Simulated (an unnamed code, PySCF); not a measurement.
# What PBE and CCSD(T) cost for C2H2Li

C2H2Li has 5 atoms, and is taken here with a charge of +1 and with spin multiplicity 1. A run at the CCSD(T)/def2-TZVPPD level (130 basis functions) finished in 2.7 s in the unnamed code, on 2 threads of an Intel Xeon 6975P-C (Granite Rapids).

Neighbour distances: C–C 1.20 Å, Li–C 2.28 Å, C–H 1.07 Å. Single points, run with the unnamed code. Hardware for each run: 2 threads of an Intel Xeon 6975P-C (Granite Rapids).

| Method | Basis | Energy (hartree) | Correlation energy (hartree) | HOMO–LUMO gap (eV) | Wall time | Notes |
| --- | --- | --- | --- | --- | --- | --- |
| BLYP-D4 | def2-TZVPPD (130 functions) | −84.65054 | – | – | 0.55 s |  |
| PBE-D4 | def2-TZVPPD (130 functions) | −84.54566 | – | – | 0.55 s |  |
| B97M-V | def2-TZVPPD (130 functions) | −84.70302 | – | – | 1.5 s |  |
| r²SCAN-D4 | def2-TZVPPD (130 functions) | −84.62188 | – | – | 0.80 s |  |
| HF | STO-3G (17 functions) | −83.05522 | – | – | 0.05 s |  |
| B3LYP-D4 | def2-TZVPPD (130 functions) | −84.68886 | – | – | 0.75 s |  |
| PBE0-D4 | def2-TZVPPD (130 functions) | −84.55621 | – | 8.34 | 0.70 s |  |
| ωB97M-V | def2-TZVPPD (130 functions) | −84.63608 | – | – | 1.7 s |  |
| B2PLYP | def2-TZVPPD (130 functions) | −84.60477 | – | – | 1.1 s | 2 frozen orbitals |
| MP2 | def2-QZVPPD (227 functions) | −84.48284 | −0.35685 | – | 2.6 s | 2 frozen orbitals |
| CCSD(T) | def2-TZVPPD (130 functions) | −84.49293 | −0.37092 | – | 2.7 s | 2 frozen orbitals |

At the same numerical settings on the same kind of machine, ωB97M-V/def2-TZVPPD took about 1.1 times as long as B97M-V/def2-TZVPPD, B2PLYP/def2-TZVPPD about 0.70 times and CCSD(T)/def2-TZVPPD about 1.8 times. A ratio under one can come from fewer iterations or a quieter host. No ratio to B97M-V/def2-TZVPPD is drawn for B3LYP-D4/def2-TZVPPD, PBE0-D4/def2-TZVPPD or MP2/def2-QZVPPD, because of different settings or a very short run.

Another geometry was used too. Neighbour distances: C–C 1.21 Å, Li–C 2.30 Å, C–H 1.08 Å. Single points, computed with PySCF 2.14.0 (with in-house routines). Settings: def2-TZVP (88 functions); density fitting. Hardware for each run: 1 thread of an Arm Neoverse N1.

| Method | Energy (hartree) | HOMO–LUMO gap (eV) |
| --- | --- | --- |
| BLYP-D3(BJ) | −84.65072 | 5.88 |
| r²SCAN-D3(BJ) | −84.61999 | 6.63 |
| PBE0-D3(BJ) | −84.55498 | 8.22 |

No ratio to BLYP-D3(BJ) is drawn for r²SCAN-D3(BJ) or PBE0-D3(BJ), because of different settings or a very short run.

The CCSD(T)/def2-TZVPPD run was launched with `dft run in.yaml --threads 2 --pin off --events-out ev --progress --plain --max-ram 5222MiB`.

Times are wall-clock times, each measured once on a host shared with other jobs, which makes it rough. The times of the unnamed code are those of a development build of December 2026. Unless noted, its times include a search for a lower state from other starts. The results hold for the settings shown, and need not be converged.
